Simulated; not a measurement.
# Cu32I31 at 2 levels of theory: results, times and hardware

The system is a supercell of composition Cu32I31 with a charge of +1 per cell. A run at the HSE06 level (63 atoms, 1×1×1 shifted k mesh) needed 63 s, on one NVIDIA GB200 GPU and 8 threads of an Arm Neoverse V2.

Cell: 63 atoms, edges of 11.882 Å, angles of 90°, 26.63 Å³ per atom. Single point with forces, populations and analysis of states, run with an electronic-structure code. Settings: plane waves to 420 eV with PAW; a 1×1×1 shifted k mesh; no spin polarisation; symmetry off. HSE06 took 63 s on one NVIDIA GB200 GPU and 8 threads of an Arm Neoverse V2. Result: gap 3.46 eV, largest force 0.122 eV/Å.

Starting cell: 63 atoms, edges of 11.882 Å, angles of 90°, 26.63 Å³ per atom. Its atoms' positions may differ from those above. Relaxation of the atoms, computed with an electronic-structure code. Further output: populations. Settings: plane waves to 420 eV with PAW; a 1×1×1 shifted k mesh; no spin polarisation; symmetry off. PBEsol took 9.3 s on one NVIDIA GB200 GPU and 8 threads of an Arm Neoverse V2. Result: gap 1.97 eV.

The HSE06 run was launched with `dft run in.yaml --threads 8 --pin off --max-ram 118750MiB --runs-dir r --events-out ev --progress --plain --backend cuda --devices 0, --max-vram 170GiB`.

Each time is the wall time of a single run on a shared host, where other jobs can slow it. Other jobs may have used the GPU too. The times of the program are those of a development build of December 2026. Gaps lie between the cell's highest filled and lowest empty level on the k mesh. Results belong to these settings; their convergence is not shown here.
